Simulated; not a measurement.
# Timings for Si24NO46: PBE, HSE06 and more

The system is a supercell of composition Si24NO46 with a charge of +1 per cell. A run at the HSE06 level (71 atoms, 1×1×1 shifted k mesh) took 3.9 min, on 7 threads of an Arm Neoverse V2. Every run below took under five minutes.

Cell: 71 atoms, edges of 9.902, 9.902 and 10.886 Å, angles of 90°, 90° and 120°, 13.02 Å³ per atom. Single points with forces, populations and analysis of states, computed with an electronic-structure code. Settings: a 1×1×1 shifted k mesh; no spin polarisation; symmetry off.

| Method | Basis | Gap (eV) | Largest force (eV/Å) | Wall time | Hardware |
| --- | --- | --- | --- | --- | --- |
| LDA | PAW, 420 eV | 4.17 | 0.366 | 2.5 s | 1 × NVIDIA H100 + 4 threads, AMD EPYC 7R13 (Zen 3) |
| PBE | PAW, 420 eV | 4.32 | 0.169 | 2.5 s | 1 × NVIDIA H100 + 4 threads, AMD EPYC 7R13 (Zen 3) |
| r²SCAN | PAW, 500 eV | 4.87 | 0.350 | 40 s | 7 threads, Arm Neoverse V2 |
| HSE06 | PAW, 420 eV | 5.88 | 0.481 | 3.9 min | 7 threads, Arm Neoverse V2 |
| PBE0 | PAW, 420 eV | 6.65 | 0.500 | 15 s | 1 × NVIDIA H100 + 4 threads, AMD EPYC 7R13 (Zen 3) |

No ratio to PBE is drawn for r²SCAN, HSE06 or PBE0, because of different hardware or settings or a GPU on a shared host. From PBE to HSE06 the gap goes from 4.32 to 5.88 eV.

The HSE06 run was launched with `dft run in.yaml --threads 7 --pin off --max-ram 13300MiB --runs-dir r --events-out ev --progress --plain`.

Times are wall-clock times, each measured once on a host shared with other jobs, which makes it rough. Other jobs may have used the GPU too. The times of the program are those of a development build of December 2026. Gaps lie between the cell's highest filled and lowest empty level on the k mesh. The 1×1×1 mesh is coarse, and a denser one would cost more. Results belong to these settings; their convergence is not shown here.
